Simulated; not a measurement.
# How long does HSE06 take for Cd28Te26?

The system is a supercell of composition Cd28Te26 with a charge of −2 per cell. A run at the HSE06 level (54 atoms, 1×1×1 shifted k mesh) took 3.1 min, on one NVIDIA H100 GPU and 2 threads of an AMD EPYC 7R13 (Zen 3), building on an earlier run.

Cell: 54 atoms, edges of 13.908 Å, angles of 60°, 35.23 Å³ per atom. Single points with forces, run with an electronic-structure code. Settings: spin-polarised; total moment held. Each run used one NVIDIA H100 GPU and 2 threads of an AMD EPYC 7R13 (Zen 3).

| Method | Basis | k mesh | Gap (eV) | Largest force (eV/Å) | Net moment (μB) | Wall time | Notes |
| --- | --- | --- | --- | --- | --- | --- | --- |
| PBE | PAW (an earlier set), 420 eV | 1×1×1 shifted | 0.04 | 0.019 | 2.00 | 17 s | started from an earlier run |
| r²SCAN | PAW (an earlier set), 500 eV | 2×2×2 shifted | none | 0.340 | 2.00 | 26 s |  |
| HSE06 | PAW (an earlier set), 420 eV | 1×1×1 shifted | – | 0.153 | – | 3.1 min | started from an earlier run; also populations, field gradients and analysis of states |

No ratio to PBE is drawn for r²SCAN or HSE06, since the runs differ in settings. At one k point in this cell, the results of HSE06 may be off.

Times are wall-clock times, each measured once on a host shared with other jobs, which makes it rough. Other jobs may have used the GPU too. The times of the program are those of a development build of December 2026. With spin, its times can include a search for a lower state. Gaps lie between the cell's highest filled and lowest empty level on the k mesh. Results belong to these settings; their convergence is not shown here.
